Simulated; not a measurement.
# BSnGeH2F at 2 levels of theory: results, times and hardware

BSnGeH2F (SMILES [BH2][Sn]#[Ge][F]) has 6 atoms, and is taken here as neutral and with spin multiplicity 1. A run at the r²SCAN-D4/def2-SVP level (96 basis functions) finished in 6.3 s, on 1 thread of an AMD EPYC (Zen 3). Every run below took under ten seconds.

Neighbour distances: Sn–Ge 2.76 Å, B–Sn 2.21 Å, Ge–F 1.83 Å, B–H 1.18 Å. Single points, computed with an electronic-structure code. Each one ran with 1 thread of an AMD EPYC (Zen 3).
- r²SCAN-D4 (def2-SVP, 96 functions; no search from other starts; core potential): 6.3 s; energy −2416.82254 hartree, HOMO–LUMO gap 1.48 eV
- HF (STO-3G, 57 functions): 3.0 s; energy −8138.52915 hartree

No ratio is drawn from the two times, since the runs differ in settings.

The r²SCAN-D4/def2-SVP run was launched with `dft run input.yaml --threads 1 --pin off --max-ram 2610MiB --events-out events.jsonl --progress --plain --runs-dir runs`.

Times are wall-clock times, each measured once on a host shared with other jobs, which makes it rough. The program was a development build of December 2026, and later builds may differ in speed. Unless noted, its times include a search for a lower state from other starts. Results belong to these settings; their convergence is not shown here.
